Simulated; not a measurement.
# How long does PBE0 take for CH7BBrN?

CH7BBrN has 11 atoms, and is taken here as neutral and with spin multiplicity 1. A geometry optimisation at the PBE0/def2-SVP level (109 basis functions) took 34 s, on 2 threads of an Arm Neoverse V1. Every run below took under a minute.

Neighbour distances at the start include: B–N 1.39 Å, B–C 1.57 Å, Br–H 1.50 Å, N–H 1.01 Å. No bond of normal length joins CH6BN and HBr, which come within 1.86 Å. Geometry optimisation, run with an electronic-structure code. Settings: def2-SVP (109 functions). PBE0 took 34 s on 2 threads of an Arm Neoverse V1. Result: energy −2695.27401 hartree, dipole 2.96 D.

Neighbour distances at the start include: B–N 1.47 Å, B–C 1.57 Å, Br–H 1.50 Å, N–H 1.00 Å. No bond of normal length joins CH6BN and HBr, which come within 2.26 Å. Geometry optimisation, computed with an electronic-structure code. Settings: def2-mTZVP (114 functions). HF took 31 s on 2 threads of an Arm Neoverse V1. Result: energy −2693.57009 hartree, dipole 1.85 D.

The PBE0/def2-SVP run was launched with `dft run input.yaml --threads 2 --pin off --max-ram 3072MiB --backend cpu --events-out ev --progress --plain --runs-dir out`.

Each time is the wall time of a single run on a shared host, where other jobs can slow it. The program was a development build of December 2026, and later builds may differ in speed. Unless noted, its times include a search for a lower state from other starts. The results hold for the settings shown, and need not be converged.
